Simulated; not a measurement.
# CH7N2OSc at 2 levels of theory: results, times and hardware

CH7N2OSc has 12 atoms, and is taken here with a charge of −1 and with spin multiplicity 2. A run at the PBE0/def2-SVPD level (173 basis functions) needed 7.2 s, on 2 threads of an Arm Neoverse V2. Every run below took under ten seconds.

Neighbour distances include: Sc–O 1.87 Å, Sc–N 1.98 Å, C–O 1.38 Å, N–H 1.02 Å. Single point, computed with an electronic-structure code. Settings: def2-SVPD (173 functions); unrestricted; no search from other starts. PBE0 took 7.2 s on 2 threads of an Arm Neoverse V2. Result: energy −987.18346 hartree.

Another geometry was used too. Neighbour distances include: Sc–O 1.87 Å, Sc–N 2.00 Å, C–O 1.38 Å, N–H 1.01 Å. Single point with forces, computed with an electronic-structure code. Settings: def2-SVP (122 functions); unrestricted. r²SCAN+rVV10 took 9.0 s on 4 threads of an AMD EPYC 7R43 (Zen 3). Result: energy −987.34936 hartree.

The PBE0/def2-SVPD run was launched with `dft run input.yaml --threads 2 --pin off --max-ram 5220MiB --events-out events.jsonl --progress --plain --runs-dir runs`.

Times are wall-clock times, each measured once on a shared host, where other jobs can slow it. The times of the program are those of a development build of December 2026. Unless noted, its times include a search for a lower state from other starts. Results belong to these settings; their convergence is not shown here.
